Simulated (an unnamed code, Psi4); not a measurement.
# How long does CCSD(T) take for WSOClF?

WSOClF (SMILES [O]=[W]([F])(=[S])[Cl]) has 5 atoms, and is taken here as neutral and with spin multiplicity 1. A run at the CCSD(T)/def2-TZVPP level (202 basis functions) needed 1.7 min in the unnamed code, on 4 threads of an Arm Neoverse V2.

Neighbour distances: W–Cl 2.25 Å, W–S 2.12 Å, W–F 1.85 Å, W–O 1.69 Å. Single points, computed with the unnamed code. Settings: core potential. Hardware for each run: 4 threads of an Arm Neoverse V2.

| Method | Basis | Energy (hartree) | Correlation energy (hartree) | HOMO–LUMO gap (eV) | Dipole (D) | Wall time | Notes |
| --- | --- | --- | --- | --- | --- | --- | --- |
| LDA | def2-TZVPP (202 functions) | −1096.80021 | – | 3.03 | – | 0.90 s |  |
| BLYP-D4 | def2-TZVPP (202 functions) | −1100.89907 | – | 3.04 | – | 1.4 s |  |
| B97M-V | def2-TZVPP (202 functions) | −1100.61860 | – | 3.50 | – | 7.0 s |  |
| r²SCAN-D4 | def2-TZVPP (202 functions) | −1100.81294 | – | 3.42 | 1.40 | 4.5 s | also forces |
| HSE06-D4 | def2-TZVPP (202 functions) | −1100.39673 | – | 4.26 | – | 2.4 s |  |
| PBE0-D4 | def2-TZVPP (202 functions) | −1100.41889 | – | 5.03 | – | 2.3 s |  |
| r²SCAN0-D4 | def2-TZVPP (202 functions) | −1100.69422 | – | 5.26 | – | 4.2 s |  |
| B2PLYP | def2-TZVPP (202 functions) | −1100.43458 | – | – | – | 4.2 s | 12 frozen orbitals |
| MP2 | def2-QZVPP (335 functions) | −1099.54063 | −1.50422 | – | – | 9.5 s | 12 frozen orbitals |
| RPA@PBE | def2-TZVPP (202 functions) | −1099.87952 | −1.96649 | – | – | 4.8 s | 12 frozen orbitals |
| CCSD(T) | def2-TZVPP (202 functions) | −1099.39967 | −1.39636 | – | – | 1.7 min | 12 frozen orbitals |

With matching settings and hardware, B2PLYP/def2-TZVPP took about 2.9 times as long as BLYP-D4/def2-TZVPP, RPA@PBE/def2-TZVPP about 3.3 times and CCSD(T)/def2-TZVPP about 71 times. No ratio to BLYP-D4/def2-TZVPP is drawn for r²SCAN-D4/def2-TZVPP or MP2/def2-QZVPP, since the runs differ in settings.

Neighbour distances: W–Cl 2.25 Å, W–S 2.12 Å, W–F 1.85 Å, W–O 1.69 Å. Single points, run with Psi4 1.11. Settings: density fitting; core potential. Each one ran with 2 threads of an AMD EPYC 7R43 (Zen 3).

| Method | Basis | Energy (hartree) | Correlation energy (hartree) | HOMO–LUMO gap (eV) | Dipole (D) | Notes |
| --- | --- | --- | --- | --- | --- | --- |
| PBE-D4 | def2-TZVPP (202 functions) | −1100.43492 | – | 3.09 | 1.35 |  |
| r²SCAN-D4 | def2-TZVPP (202 functions) | −1100.81307 | – | 3.42 | 1.40 |  |
| B3LYP-D4 | def2-TZVPP (202 functions) | −1100.95277 | – | 4.59 | 1.40 |  |
| MP2 | def2-QZVPP (335 functions) | −1099.53996 | −1.50363 | – | – | 12 frozen orbitals; density fitting for correlation |
| CCSD(T) | def2-TZVPP (202 functions) | −1099.40066 | −1.39741 | – | – | 12 frozen orbitals; density fitting for correlation |

No ratio to PBE-D4/def2-TZVPP is drawn for the higher levels, since the runs differ in settings.

The CCSD(T)/def2-TZVPP (unnamed code) run was launched with `dft run in.yaml --threads 4 --pin off --events-out ev --progress --plain --max-ram 10444MiB`.

Each time is the wall time of a single run on a host shared with other jobs, which makes it rough. The times of the unnamed code are those of a development build of December 2026. Unless noted, its times include a search for a lower state from other starts. Results belong to these settings; their convergence is not shown here.
